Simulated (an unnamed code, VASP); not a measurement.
# ScAl47N48 at 2 levels of theory: results, times and hardware

The system is a supercell of composition ScAl47N48. A run at the HSE06 level (96 atoms, 1×1×1 shifted k mesh) took 6.4 min in the unnamed code, on 7 threads of an Arm Neoverse V2.

Cell: 96 atoms, edges of 9.341, 10.787 and 9.967 Å, angles of 90°, 10.46 Å³ per atom. Single point with forces, populations and analysis of states, run with the unnamed code. Settings: plane waves to 420 eV with PAW; a 1×1×1 shifted k mesh; no spin polarisation; symmetry off. HSE06 took 6.4 min on 7 threads of an Arm Neoverse V2. Result: gap 6.39 eV, largest force 0.112 eV/Å.

The cell is the same as above. Single point with forces and stress, computed with VASP 6.6.1. Settings: plane waves to 520 eV with PAW (Al, N, Sc_sv); a 1×1×1 shifted k mesh; no spin polarisation; symmetry off. Result: gap 4.87 eV, pressure 1.3 GPa, largest force 0.062 eV/Å.

A busy host probably lengthened the run of PBEsol.

The HSE06 run was launched with `dft run in.yaml --threads 7 --pin off --max-ram 26600MiB --runs-dir r --events-out ev --progress --plain`.

Times are wall-clock times, each measured once on a shared host, where other jobs can slow it. The unnamed code was a development build of December 2026, and later builds may differ in speed. Gaps lie between the cell's highest filled and lowest empty level on the k mesh. Results belong to these settings; their convergence is not shown here.
